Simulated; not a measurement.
# The cost of calculations on B2H4O2

B2H4O2 has 8 atoms, and is taken here as neutral and with spin multiplicity 1. A run at the CCSD(T)/def2-TZVPP level (180 basis functions) needed 66 s, on 2 threads of an Arm Neoverse V1. Every run below took under five minutes.

Neighbour distances: B–O 1.39 to 1.63 Å, B–B 1.53 Å, O–H 0.96 to 0.97 Å, B–H 1.18 Å. Single points, computed with an electronic-structure code. Settings: def2-TZVPP (180 functions). Each run used 2 threads of an Arm Neoverse V1.

| Method | Energy (hartree) | Correlation energy (hartree) | HOMO–LUMO gap (eV) | Wall time | Notes |
| --- | --- | --- | --- | --- | --- |
| PBE-D4 | −202.30933 | – | – | 2.7 s |  |
| r²SCAN-D4 | −202.44006 | – | – | 4.7 s |  |
| B3LYP-D4 | −202.57178 | – | – | 3.6 s |  |
| PBE0-D4 | −202.31930 | – | 2.55 | 3.3 s |  |
| ωB97M-V | −202.47848 | – | – | 13 s |  |
| CCSD(T) | −202.15728 | −0.73783 | – | 66 s | 4 frozen orbitals |

With matching settings and hardware, r²SCAN-D4 took about 1.8 times as long as PBE-D4, ωB97M-V about 4.7 times and CCSD(T) about 25 times.

The CCSD(T) run was launched with `dft run in.yaml --threads 2 --pin off --events-out ev --progress --plain --max-ram 4352MiB`.

Each time is the wall time of a single run on a host shared with other jobs, which makes it rough. The program was a development build of December 2026, and later builds may differ in speed. Unless noted, its times include a search for a lower state from other starts. Results belong to these settings; their convergence is not shown here.
